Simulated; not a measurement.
How long does r²SCAN take for ScPd2?

The system is a crystal of composition ScPd2. A relaxation of cell and atoms at the r²SCAN+U+SOC level (6 atoms, 6×6×6 k mesh) took 36 min, on 2 threads of an Arm Neoverse V2, building on an earlier run.

Starting cell: 6 atoms, space group Fd-3m, edges of 5.118 Å, angles of 60°, 15.80 Å³ per atom. Relaxation of cell and atoms, computed with an electronic-structure code. Further output: DOS, Bader charges, populations and fields on a grid. Settings: plane waves to 500 eV with fully relativistic PAW; a 6×6×6 k mesh; noncollinear spin; started from an earlier run. r²SCAN+U+SOC (U = 3.34 eV on Pd) took 36 min on 2 threads of an Arm Neoverse V2. Result: relaxed volume 17.43 Å³/atom, no gap.

Starting cell: 6 atoms, space group Fd-3m, edges of 5.304 Å, angles of 60°, 17.58 Å³ per atom. Relaxation of cell and atoms, computed with an electronic-structure code. Settings: plane waves to 420 eV with PAW; a 10×10×10 k mesh; no spin polarisation. PBE took 27 s on 1 thread of an Intel Xeon 6975P-C (Granite Rapids). Result: relaxed volume 17.57 Å³/atom, no gap.

The r²SCAN+U+SOC run was launched with:
    dft run input.yaml --threads 2 --pin off --max-ram 2560MiB --backend cpu --events-out ev --progress --plain --runs-dir out

Each time is the wall time of a single run on a host shared with other jobs, which makes it rough. The times of the program are those of a development build of December 2026. Some runs may not have reached the lowest state. Results belong to these settings; their convergence is not shown here.
